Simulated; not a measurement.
# Timings for C2F2N2O2Sn: LDA and RPA@HF

C2F2N2O2Sn has 9 atoms, and is taken here with a charge of +1 and with spin multiplicity 2. A run at the RPA@HF/def2-mTZVPP level (218 basis functions) needed 30 s, on 8 threads of an Arm Neoverse V2. Every run below took under a minute.

Neighbour distances: Sn–F 1.89 Å, Sn–N 1.96 Å, C–O 1.16 Å, C–N 1.21 Å. Single point, run with an electronic-structure code. Settings: def2-mTZVPP (218 functions); unrestricted; core potential. RPA@HF (no frozen orbitals) took 30 s on 8 threads of an Arm Neoverse V2. Result: energy −748.40252 hartree, correlation energy −1.88614 hartree.

⟨S²⟩ of the unrestricted determinant reaches 0.92, against 0.75 for a pure spin state.

Another geometry was used too. Neighbour distances: Sn–F 2.07 Å, Sn–N 1.95 to 2.09 Å, C–O 1.13 to 1.28 Å, C–N 0.92 to 1.30 Å. No bond of normal length joins C2FN2O2Sn and F, which come within 2.52 Å. The geometry need not be a minimum. Single point with forces, computed with an electronic-structure code. Settings: def2-TZVPP (298 functions); unrestricted; core potential. LDA took 30 s on 8 threads of an Arm Neoverse V2. Result: energy −745.47285 hartree.

The RPA@HF/def2-mTZVPP run was launched with `dft run in.yaml --threads 8 --pin off --events-out ev --progress --plain --max-ram 18278MiB`.

Times are wall-clock times, each measured once on a host shared with other jobs, which makes it rough. The program was a development build of December 2026, and later builds may differ in speed. Unless noted, its times include a search for a lower state from other starts. The results hold for the settings shown, and need not be converged.
